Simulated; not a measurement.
# What HF and r²SCAN cost for C3H2FGa

C3H2FGa has 7 atoms, and is taken here as neutral and with spin multiplicity 1. A run at the r²SCAN-D4/def2-SVP level (98 basis functions) finished in 2.5 s, on 2 threads of an Intel Xeon Platinum 8259CL (Cascade Lake). Every run below took under ten seconds.

Neighbour distances include: Ga–F 2.20 Å, Ga–C 2.15 Å, C–F 1.54 Å, C–C 1.29 to 1.30 Å. Single points, run with an electronic-structure code. Each one ran with 2 threads of an Intel Xeon Platinum 8259CL (Cascade Lake).

| Method | Basis | Energy (hartree) | Wall time | Notes |
| --- | --- | --- | --- | --- |
| r²SCAN-D4 | def2-SVP (98 functions) | −2139.58247 | 2.5 s | no search from other starts |
| HF | STO-3G (40 functions) | −2112.09096 | 1.7 s |  |

No ratio is drawn from the two times, since the runs differ in settings.

The r²SCAN-D4/def2-SVP run was launched with `dft run input.yaml --threads 2 --pin off --max-ram 4350MiB --events-out events.jsonl --progress --plain --runs-dir runs`.

Each time is the wall time of a single run on a shared host, where other jobs can slow it. The program was a development build of December 2026, and later builds may differ in speed. Unless noted, its times include a search for a lower state from other starts. The results hold for the settings shown, and need not be converged.
